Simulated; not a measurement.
# BeGa: results and run times by method

BeGa has 2 atoms, and is taken here as neutral and with spin multiplicity 2. A run at the CCSDT(Q)/aug-cc-pVTZ level (105 basis functions) took 3.4 min, on 1 thread of an Arm Neoverse V2. Every run below took under five minutes.

Neighbour distances: Be–Ga 2.69 Å. Single points, run with an electronic-structure code. Hardware for each run: 1 thread of an Arm Neoverse V2.

| Method | Basis | Energy (hartree) | Correlation energy (hartree) | Dipole (D) | Wall time | Notes |
| --- | --- | --- | --- | --- | --- | --- |
| BLYP | aug-cc-pVTZ (105 functions) | −1939.60558 | – | – | 29 s | unrestricted |
| PBE | aug-cc-pVTZ (105 functions) | −1939.20861 | – | – | 20 s | unrestricted |
| r²SCAN | aug-cc-pVTZ (105 functions) | −1939.50273 | – | 0.95 | 71 s | unrestricted; also forces |
| HF | aug-cc-pVTZ (105 functions) | −1937.84572 | – | – | 15 s | unrestricted |
| B3LYP | aug-cc-pVTZ (105 functions) | −1939.59069 | – | – | 33 s | unrestricted |
| HSE06 | aug-cc-pVTZ (105 functions) | −1939.24796 | – | – | 23 s | unrestricted |
| ωB97M-V | aug-cc-pVTZ (105 functions) | −1939.41821 | – | 0.29 | 47 s | unrestricted; also forces |
| B2PLYP | aug-cc-pVTZ (105 functions) | −1939.09829 | – | – | 41 s | 15 frozen orbitals; unrestricted |
| MP2 | 6-31G (38 functions) | −1937.72377 | −0.25298 | – | 0.24 s | no frozen orbitals; unrestricted; no search from other starts; density fitting |
| RPA@PBE | aug-cc-pVTZ (105 functions) | −1938.00699 | −0.19762 | – | 47 s | 15 frozen orbitals; unrestricted |
| CCSD(T) | aug-cc-pVTZ (105 functions) | −1937.94314 | −0.11119 | – | 73 s | 15 frozen orbitals; restricted open-shell; also forces |
| CCSDT(Q) | aug-cc-pVTZ (105 functions) | −1937.94487 | −0.11291 | – | 3.4 min | 15 frozen orbitals; restricted open-shell |

No ratio to PBE/aug-cc-pVTZ is drawn for the higher levels, because of different settings or searches for a lower state. ⟨S²⟩ of the unrestricted determinant reaches 1.29, against 0.75 for a pure spin state. CCSDT(Q)/aug-cc-pVTZ lies 1.73 millihartree below CCSD(T)/aug-cc-pVTZ.

The CCSDT(Q)/aug-cc-pVTZ run was launched with `dft run in.yaml --threads 1 --pin off --events-out ev --progress --plain --max-ram 2393MiB`.

Times are wall-clock times, each measured once on a shared host, where other jobs can slow it. The times of the program are those of a development build of December 2026. Unless noted, its times include a search for a lower state from other starts. The results hold for the settings shown, and need not be converged.
